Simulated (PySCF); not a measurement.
# What OPBE and PBE0 cost for CH10FNSi3

CH10FNSi3 (SMILES N[SiH2][SiH2]C(F)[SiH3]) has 16 atoms, and is taken here as neutral and with spin multiplicity 1. A TDDFT calculation at the PBE0/def2-SVPD level (215 basis functions) finished in 31 s in PySCF, on 1 thread of an Arm Neoverse V1. Every run below took under a minute.

Neighbour distances include: Si–Si 2.31 Å, Si–N 1.73 Å, Si–C 1.91 to 1.92 Å, C–F 1.41 Å. TDDFT calculations with polarisability, computed with PySCF 2.14.0 (with in-house routines). Settings: def2-SVPD (215 functions); density fitting. Each one ran with 1 thread of an Arm Neoverse V1.
- OPBE (3 singlets and 2 triplets): 36 s; lowest singlet excitation 4.89 eV, HOMO–LUMO gap 4.82 eV
- PBE0 (6 singlets and 2 triplets): 31 s; lowest singlet excitation 5.52 eV, HOMO–LUMO gap 6.84 eV

No ratio is drawn from the two times, since the runs differ in settings.

Each time is the wall time of a single run on a host shared with other jobs, which makes it rough. Results belong to these settings; their convergence is not shown here.
